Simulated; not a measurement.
# How long does CCSD(T) take for CH5InNO?

CH5InNO (SMILES C[O][In][NH2]) has 9 atoms, and is taken here as neutral and with spin multiplicity 2. A run at the CCSD(T)/def2-TZVPP level (213 basis functions) finished in 6.1 min, on 4 threads of an Arm Neoverse V2. Every run below took under ten minutes.

Neighbour distances include: In–O 2.01 Å, In–N 2.07 Å, C–O 1.40 Å, N–H 1.01 to 1.02 Å. Single points, run with an electronic-structure code. Settings: unrestricted; core potential. Each one ran with 4 threads of an Arm Neoverse V2.

| Method | Basis | Energy (hartree) | Correlation energy (hartree) | Dipole (D) | Wall time | Notes |
| --- | --- | --- | --- | --- | --- | --- |
| LDA | def2-TZVPP (213 functions) | −359.59458 | – | – | 1.6 s |  |
| BLYP-D4 | def2-TZVPP (213 functions) | −361.21103 | – | – | 3.0 s |  |
| B97M-V | def2-TZVPP (213 functions) | −361.25189 | – | – | 10 s |  |
| r²SCAN-D4 | def2-TZVPP (213 functions) | −361.26699 | – | 1.84 | 5.5 s | also forces |
| HSE06-D4 | def2-TZVPP (213 functions) | −361.08335 | – | – | 3.5 s |  |
| PBE0-D4 | def2-TZVPP (213 functions) | −361.09340 | – | – | 3.1 s |  |
| ωB97X-V | def2-TZVPP (213 functions) | −361.20161 | – | – | 9.5 s |  |
| B2PLYP | def2-TZVPP (213 functions) | −360.94176 | – | – | 8.0 s | 7 frozen orbitals |
| MP2 | def2-QZVPP (403 functions) | −360.50738 | −1.13572 | – | 16 s | 7 frozen orbitals |
| RPA@PBE | def2-TZVPP (213 functions) | −360.69427 | −1.40111 | – | 7.5 s | 7 frozen orbitals |
| CCSD(T) | def2-TZVPP (213 functions) | −360.31187 | −0.95051 | – | 6.1 min | 7 frozen orbitals |

No ratio to LDA/def2-TZVPP is drawn for the higher levels, because of different settings or searches for a lower state.

The CCSD(T)/def2-TZVPP run was launched with `dft run in.yaml --threads 4 --pin off --events-out ev --progress --plain --max-ram 10444MiB`.

Each time is the wall time of a single run on a shared host, where other jobs can slow it. The program was a development build of December 2026, and later builds may differ in speed. Unless noted, its times include a search for a lower state from other starts. The results hold for the settings shown, and need not be converged.
